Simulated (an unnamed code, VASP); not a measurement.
Timings for In7O: r²SCAN

The system is a crystal of composition In7O. A run at the r²SCAN level (8 atoms, 6×6×6 k mesh) needed 64 s in the unnamed code, on 1 thread of an Intel Xeon at 2.5 GHz (Skylake/Cascade Lake).

Starting cell: 8 atoms, space group F-43m, edges of 6.873 Å, angles of 60°, 28.70 Å³ per atom. Relaxation of cell and atoms, run with VASP 6.6.1. Settings: plane waves to 600 eV with PAW (In_d, O); a 6×6×6 k mesh; no spin polarisation; PBE. Result: relaxed volume 28.06 Å³/atom, no gap.

Another cell: 8 atoms, space group F-43m, edges of 6.821 Å, angles of 60°, 28.06 Å³ per atom. Single point with forces and stress, computed with the unnamed code. Settings: plane waves to 500 eV with PAW; a 6×6×6 k mesh; no spin polarisation. r²SCAN took 64 s on 1 thread of an Intel Xeon at 2.5 GHz (Skylake/Cascade Lake). Result: no gap, pressure −1.7 GPa, largest force 0.066 eV/Å.

The r²SCAN run was launched with:
    dft run input.yaml --threads 1 --pin off --max-ram 2560MiB --backend cpu --events-out ev --progress --plain --runs-dir out

Each time is the wall time of a single run on a host shared with other jobs, which makes it rough. The times of the unnamed code are those of a development build of December 2026. The results hold for the settings shown, and need not be converged.
